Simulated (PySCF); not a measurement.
# C2BFO4: results and run times by method

C2BFO4 (SMILES O=C1O[B-](F)OC1=O) has 8 atoms, and is taken here with a charge of −1 and with spin multiplicity 2. A run at the PBE0-D3(BJ)/6-311+G** level (176 basis functions) finished in 11 s in PySCF, on 1 thread of an Arm Neoverse V2.

Neighbour distances: C–O 1.22 to 1.45 Å, B–F 1.34 Å, B–O 1.35 Å, C–C 1.44 Å. Single points, computed with PySCF 2.14.0 (with in-house routines). Settings: unrestricted; density fitting. Each run used 1 thread of an Arm Neoverse V2.
- B3LYP-D3(BJ) (ma-def2-SVP, 144 functions): 7.9 s; energy −501.68137 hartree
- PBE0-D3(BJ) (6-311+G**, 176 functions): 11 s; energy −501.64212 hartree

No ratio is drawn from the two times, since the runs differ in settings. The highest filled level lies above zero in at least one run, where the extra charge is then held only by the finite basis.

Each time is the wall time of a single run on a host shared with other jobs, which makes it rough. The results hold for the settings shown, and need not be converged.
